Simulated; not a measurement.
# Timings for NbRu3: PBE and r²SCAN

The system is a crystal of composition NbRu3. A run at the r²SCAN level (8 atoms, 6×6×8 k mesh) took 24 s, on 1 thread of an Intel Xeon Platinum 8488C (Sapphire Rapids). Every run below took under five minutes.

Cell: 8 atoms, space group P6_3/mmc, edges of 5.575, 5.575 and 4.391 Å, angles of 90°, 90° and 120°, 14.77 Å³ per atom. Single points with forces and stress, run with an electronic-structure code. Settings: a 6×6×8 k mesh; no spin polarisation. Each run used 1 thread of an Intel Xeon Platinum 8488C (Sapphire Rapids).

| Method | Basis | Gap (eV) | Pressure (GPa) | Wall time | Notes |
| --- | --- | --- | --- | --- | --- |
| PBE | PAW, 420 eV | none | 0.0 | 1.9 min | also bands on a path, DOS, Bader charges, populations and fields on a grid |
| r²SCAN | PAW, 500 eV | none | −4.8 | 24 s |  |

No cost ratio is given, since the runs differ in settings.

The r²SCAN run was launched with `dft run input.yaml --threads 1 --pin off --max-ram 2560MiB --backend cpu --events-out ev --progress --plain --runs-dir out`.

Times are wall-clock times, each measured once on a host shared with other jobs, which makes it rough. The times of the program are those of a development build of December 2026. The results hold for the settings shown, and need not be converged.
